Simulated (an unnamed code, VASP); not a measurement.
# What r²SCAN cost for Rb3RhF6

The system is a crystal of composition Rb3RhF6. A relaxation of cell and atoms at the r²SCAN+rVV10 level (10 atoms, 6×6×6 k mesh) needed 69 s in the unnamed code, on 4 threads of an Arm Neoverse V1.

Starting cell: 10 atoms, space group I4/mmm, edges of 6.570 Å, angles of 120.5°, 120.5° and 89.1°, 19.88 Å³ per atom. Relaxation of cell and atoms, run with the unnamed code. Further output: fields on a grid. Settings: plane waves to 500 eV with PAW; a 6×6×6 k mesh; no spin polarisation. r²SCAN+rVV10 took 69 s on 4 threads of an Arm Neoverse V1. Result: relaxed volume 19.39 Å³/atom, gap 2.34 eV.

The cell is the same as at the start above. Single point with forces and stress, run with VASP 6.6.1. Settings: plane waves to 600 eV with PAW (F, Rb_sv, Rh_pv); a 6×6×6 k mesh; no spin polarisation; PBEsol. Result: gap 1.75 eV, pressure 0.0 GPa, largest force 0.030 eV/Å.

The r²SCAN+rVV10 run was launched with `dft run input.yaml --threads 4 --pin off --max-ram 4608MiB --backend cpu --events-out ev --progress --plain --runs-dir out`.

Each time is the wall time of a single run on a shared host, where other jobs can slow it. The times of the unnamed code are those of a development build of December 2026. Gaps are read on the k mesh, which can miss the band edges. The results hold for the settings shown, and need not be converged.
